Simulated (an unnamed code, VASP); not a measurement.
The cost of calculations on CrO2

The system is a crystal of composition CrO2. A run at the HSE06 level (6 atoms, 3×3×4 k mesh) finished in 54 min in VASP, with 1 MPI rank on an Intel Xeon Platinum 8488C (Sapphire Rapids).

Cell: 6 atoms, space group P4_2/mnm, edges of 4.421, 4.421 and 2.917 Å, angles of 90°, 9.50 Å³ per atom. Single points with forces, stress and populations, run with VASP 6.6.1. Settings: spin-polarised.

Method    Basis                   k mesh  Gap (eV)  Pressure (GPa)  Largest force (eV/Å)  Net moment (μB)  Wall time  Hardware                                                 Notes
PBE+U     PAW (Cr_sv, O), 700 eV  5×5×7   none      6.3             0.000                 4.00             2.2 min    1 MPI rank, Intel Xeon Platinum 8488C (Sapphire Rapids)  U = 3 eV on Cr
r²SCAN+U  PAW (Cr_pv, O), 660 eV  3×3×4   0.43      4.9             0.262                 0.00             3.7 min    1 MPI rank, AMD EPYC (Zen 5)                             U = 3.7 eV on Cr; also fields on a grid
HSE06     PAW (Cr_pv, O), 450 eV  3×3×4   1.20      –               0.301                 0.00             54 min     1 MPI rank, Intel Xeon Platinum 8488C (Sapphire Rapids)  PRECFOCK = Fast

No ratio to PBE+U is drawn for r²SCAN+U or HSE06, since the runs differ in hardware or settings. The times of r²SCAN+U and HSE06 include a first step with PBE, which took 39 s and 45 s.

The starting cell is the same as above. Relaxations of cell and atoms, computed with the unnamed code. Further output: populations and fields on a grid. Settings: spin-polarised.

Method  Basis        k mesh    Relaxed volume (Å³/atom)  Gap (eV)  Net moment (μB)
PBE     PAW, 420 eV  12×12×18  9.62                      none      4.00
r²SCAN  PAW, 500 eV  8×8×12    9.41                      none      4.00

Each step of the HSE06 run was launched with:
    mpirun -np 1 vasp_std > vasp.out

Times are wall-clock times, each measured once on a shared host, where other jobs can slow it. Gaps are read on the k mesh, which can miss the band edges. Some runs may not have reached the lowest state. Results belong to these settings; their convergence is not shown here.
